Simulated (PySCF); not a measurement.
# The cost of calculations on C2H6BPSi

C2H6BPSi (SMILES C#CBP[SiH3]) has 11 atoms, and is taken here as neutral and with spin multiplicity 1. An NMR calculation at the B3LYP/pcSseg-2 level (278 basis functions) needed 54 s in PySCF, on 1 thread of an Intel Xeon Platinum 8259CL (Cascade Lake).

Neighbour distances include: Si–P 2.25 Å, B–P 1.87 Å, C–C 1.22 Å, B–C 1.51 Å. NMR calculations, run with PySCF 2.14.0 (with in-house routines). Settings: density fitting. Hardware for each run: 1 thread of an Intel Xeon Platinum 8259CL (Cascade Lake).

| Method | Basis | Mean C shielding (ppm) | Mean H shielding (ppm) | HOMO–LUMO gap (eV) | Wall time | Notes |
| --- | --- | --- | --- | --- | --- | --- |
| KT2 | pcSseg-2 (278 functions) | 68.0 | 26.24 | 3.16 | 81 s |  |
| PBE | pcSseg-2 (278 functions) | 56.7 | 26.19 | 3.12 | 67 s |  |
| B3LYP | pcSseg-2 (278 functions) | 60.3 | 26.61 | 4.61 | 54 s |  |
| PBE0 | IGLO-III (253 functions) | 64.7 | 26.40 | 4.99 | 43 s | also field gradients and a triplet excitation |

At the same numerical settings on the same kind of machine, B3LYP/pcSseg-2 took about 0.81 times as long as PBE/pcSseg-2. A ratio under one can come from fewer iterations or a quieter host. No ratio to PBE/pcSseg-2 is drawn for PBE0/IGLO-III, since the runs differ in settings.

Each time is the wall time of a single run on a host shared with other jobs, which makes it rough. Results belong to these settings; their convergence is not shown here.
